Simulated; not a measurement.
What LDA and CCSD(T) cost for CH4ClFNV

CH4ClFNV (SMILES [CH3][V](=[NH])([F])[Cl]) has 9 atoms, and is taken here as neutral and with spin multiplicity 1. A run at the CCSD(T)/def2-TZVPP level (255 basis functions) took 6.0 min, on 4 threads of an Arm Neoverse V1. Every run below took under ten minutes.

Neighbour distances include: V–Cl 2.16 Å, V–F 1.73 Å, V–N 1.60 Å, V–C 1.99 Å. Single points, computed with an electronic-structure code. Each run used 4 threads of an Arm Neoverse V1.

Method      Basis                       Energy (hartree)  Correlation energy (hartree)  HOMO–LUMO gap (eV)  Dipole (D)  Wall time  Notes
LDA         def2-TZVPP (255 functions)  −1594.48795       –                             3.08                –           2.0 s
BLYP-D4     def2-TZVPP (255 functions)  −1599.57088       –                             3.13                –           3.5 s
B97M-V      def2-TZVPP (255 functions)  −1599.14125       –                             3.64                –           14 s
r²SCAN-D4   def2-TZVPP (255 functions)  −1599.40125       –                             3.53                2.15        7.0 s      also forces
HSE06-D4    def2-TZVPP (255 functions)  −1598.92666       –                             4.84                –           4.8 s
PBE0-D4     def2-TZVPP (255 functions)  −1598.95164       –                             5.62                –           4.5 s
r²SCAN0-D4  def2-TZVPP (255 functions)  −1599.29483       –                             5.89                –           7.5 s
B2PLYP      def2-TZVPP (255 functions)  −1599.12524       –                             –                   –           16 s       13 frozen orbitals
MP2         def2-QZVPP (454 functions)  −1598.16884       −1.59153                      –                   –           43 s       13 frozen orbitals
RPA@PBE     def2-TZVPP (255 functions)  −1598.60137       −2.17687                      –                   –           10 s       13 frozen orbitals
CCSD(T)     def2-TZVPP (255 functions)  −1598.05553       −1.51706                      –                   –           6.0 min    13 frozen orbitals

With matching settings and hardware, B2PLYP/def2-TZVPP took about 8.0 times as long as LDA/def2-TZVPP, RPA@PBE/def2-TZVPP about 5.0 times and CCSD(T)/def2-TZVPP about 180 times. No ratio to LDA/def2-TZVPP is drawn for r²SCAN-D4/def2-TZVPP or MP2/def2-QZVPP, since the runs differ in settings.

The CCSD(T)/def2-TZVPP run was launched with:
    dft run in.yaml --threads 4 --pin off --events-out ev --progress --plain --max-ram 10444MiB

Each time is the wall time of a single run on a shared host, where other jobs can slow it. The times of the program are those of a development build of December 2026. Unless noted, its times include a search for a lower state from other starts. Results belong to these settings; their convergence is not shown here.
